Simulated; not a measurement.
H3SeSO at 6 levels of theory: results, times and hardware

H3SeSO has 6 atoms, and is taken here with a charge of +1 and with spin multiplicity 1. A run at the CCSD(T)/def2-TZVPP level (163 basis functions) took 44 s, on 2 threads of an Arm Neoverse V1. Every run below took under a minute.

Neighbour distances: Se–O 1.77 Å, S–O 1.68 Å, Se–H 1.49 Å, S–H 1.35 Å. Single points, run with an electronic-structure code. Settings: def2-TZVPP (163 functions). Each one ran with 2 threads of an Arm Neoverse V1.

Method     Energy (hartree)  Correlation energy (hartree)  HOMO–LUMO gap (eV)  Wall time  Notes
PBE-D4     −2875.84961       –                             –                   1.8 s
r²SCAN-D4  −2876.37268       –                             –                   4.2 s
B3LYP-D4   −2876.50967       –                             –                   2.7 s
PBE0-D4    −2875.94674       –                             4.12                2.7 s
ωB97M-V    −2876.26228       –                             –                   9.0 s
CCSD(T)    −2874.41429       −0.74584                      –                   44 s       15 frozen orbitals

At the same numerical settings on the same kind of machine, r²SCAN-D4 took about 2.4 times as long as PBE-D4, ωB97M-V about 5.1 times and CCSD(T) about 25 times.

The CCSD(T) run was launched with:
    dft run in.yaml --threads 2 --pin off --events-out ev --progress --plain --max-ram 4352MiB

Times are wall-clock times, each measured once on a shared host, where other jobs can slow it. The times of the program are those of a development build of December 2026. Unless noted, its times include a search for a lower state from other starts. Results belong to these settings; their convergence is not shown here.
